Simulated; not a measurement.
# The cost of calculations on CH6AlFGe

CH6AlFGe has 10 atoms, and is taken here as neutral and with spin multiplicity 1. A run at the r²SCAN-D4/def2-SVP level (108 basis functions) needed 1.8 s, on 2 threads of an Arm Neoverse V2.

Neighbour distances include: Al–Ge 2.47 Å, Al–F 1.67 Å, Ge–H 1.63 Å, Al–H 1.55 Å. No bond of normal length joins CH4 and AlGeH2F, which come within 2.70 Å. Single points, run with an electronic-structure code. Each one ran with 2 threads of an Arm Neoverse V2.
- r²SCAN-D4 (def2-SVP, 108 functions; no search from other starts): 1.8 s; energy −2460.45446 hartree
- HF (STO-3G, 43 functions): 0.18 s; energy −2429.64612 hartree

No cost ratio is given, since the runs differ in settings.

The r²SCAN-D4/def2-SVP run was launched with `dft run input.yaml --threads 2 --pin off --max-ram 4350MiB --events-out events.jsonl --progress --plain --runs-dir runs`.

Times are wall-clock times, each measured once on a shared host, where other jobs can slow it. The times of the program are those of a development build of December 2026. Unless noted, its times include a search for a lower state from other starts. The results hold for the settings shown, and need not be converged.
